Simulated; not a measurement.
# How long does CCSD take for BSO?

BSO has 3 atoms, and is taken here as neutral and with spin multiplicity 2. A run at the CCSD/cc-pVDZ level (46 basis functions) took 76 s, on 1 thread of an Intel Xeon at 2.5 GHz. Every run below took under five minutes.

Neighbour distances: S–O 1.51 Å, B–S 1.76 Å. Single points, run with an electronic-structure code. Settings: cc-pVDZ (46 functions). Each run used 1 thread of an Intel Xeon at 2.5 GHz.

| Method | Energy (hartree) | Correlation energy (hartree) | Dipole (D) | Wall time | Notes |
| --- | --- | --- | --- | --- | --- |
| PBE | −497.80902 | – | – | 16 s | unrestricted |
| B97M-V | −497.97632 | – | – | 44 s | unrestricted |
| r²SCAN | −498.00896 | – | 1.88 | 31 s | unrestricted; also forces |
| HF | −496.91990 | – | – | 23 s | unrestricted |
| B3LYP | −498.09905 | – | – | 8.0 s | unrestricted |
| r²SCAN0 | −497.97977 | – | – | 50 s | unrestricted |
| ωB97M-V | −498.02875 | – | 1.42 | 46 s | unrestricted; also forces |
| B2PLYP | −497.84465 | – | – | 35 s | 7 frozen orbitals; unrestricted |
| MP2 | −497.25431 | −0.35413 | – | 13 s | no frozen orbitals; restricted open-shell; also forces |
| RPA@PBE | −497.46653 | −0.62876 | – | 20 s | 7 frozen orbitals; unrestricted |
| CCSD | −497.28658 | −0.36668 | – | 76 s | 7 frozen orbitals; unrestricted |

No ratio to PBE is drawn for the higher levels, because of different settings or searches for a lower state. ⟨S²⟩ of the unrestricted determinant reaches 1.38, against 0.75 for a pure spin state. The T1 diagnostic reaches 0.084, so coupled cluster is less dependable here than usual. A busy host probably lengthened the run of HF.

The CCSD run was launched with `dft run in.yaml --threads 1 --pin off --events-out ev --progress --plain --max-ram 2393MiB`.

Times are wall-clock times, each measured once on a host shared with other jobs, which makes it rough. The program was a development build of December 2026, and later builds may differ in speed. Unless noted, its times include a search for a lower state from other starts. Results belong to these settings; their convergence is not shown here.
